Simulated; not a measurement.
# How long does r²SCAN take for Ge3As4?

The system is a crystal of composition Ge3As4. A relaxation of cell and atoms at the r²SCAN+rVV10 level (7 atoms, 4×4×6 k mesh) needed 62 s, on 4 threads of an Arm Neoverse V1. Every run below took under five minutes.

Starting cell: 7 atoms, space group Cmmm, edges of 6.422, 6.422 and 3.724 Å, angles of 90°, 90° and 112.8°, 20.22 Å³ per atom. Relaxation of cell and atoms, run with an electronic-structure code. Further output: fields on a grid. Settings: plane waves to 500 eV with PAW; a 4×4×6 k mesh; no spin polarisation. r²SCAN+rVV10 took 62 s on 4 threads of an Arm Neoverse V1. Result: relaxed volume 20.51 Å³/atom, no gap.

Starting cell: 7 atoms, space group Cmmm, edges of 6.402, 6.402 and 3.741 Å, angles of 90°, 90° and 108.5°, 20.77 Å³ per atom. Relaxation of cell and atoms, computed with an electronic-structure code. Settings: plane waves to 420 eV with PAW; a 3×3×4 k mesh; no spin polarisation. PBE took 16 s on 1 thread of an AMD EPYC 9R45 (Zen 5). Result: relaxed volume 21.31 Å³/atom, no gap.

The r²SCAN+rVV10 run was launched with `dft run input.yaml --threads 4 --pin off --max-ram 4608MiB --backend cpu --events-out ev --progress --plain --runs-dir out`.

Each time is the wall time of a single run on a shared host, where other jobs can slow it. The times of the program are those of a development build of December 2026. Results belong to these settings; their convergence is not shown here.
